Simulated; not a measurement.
# How long does r²SCAN take for C2H6S2?

C2H6S2 (SMILES CC(S)S) has 10 atoms, and is taken here as neutral and with spin multiplicity 1. A run at the r²SCAN-D4/def2-SVP level (94 basis functions) finished in 1.5 s, on 2 threads of an Arm Neoverse V2. Every run below took under ten seconds.

Neighbour distances: C–S 1.84 Å, C–C 1.51 Å, S–H 1.33 Å, C–H 1.09 Å. Single points, computed with an electronic-structure code. Hardware for each run: 2 threads of an Arm Neoverse V2.

| Method | Basis | Energy (hartree) | Wall time | Notes |
| --- | --- | --- | --- | --- |
| r²SCAN-D4 | def2-SVP (94 functions) | −875.78777 | 1.5 s | no search from other starts |
| HF | STO-3G (34 functions) | −864.64229 | 0.12 s |  |

No ratio is drawn from the two times, since the runs differ in settings.

The r²SCAN-D4/def2-SVP run was launched with `dft run input.yaml --threads 2 --pin off --max-ram 4350MiB --events-out events.jsonl --progress --plain --runs-dir runs`.

Each time is the wall time of a single run on a host shared with other jobs, which makes it rough. The program was a development build of December 2026, and later builds may differ in speed. Unless noted, its times include a search for a lower state from other starts. Results belong to these settings; their convergence is not shown here.
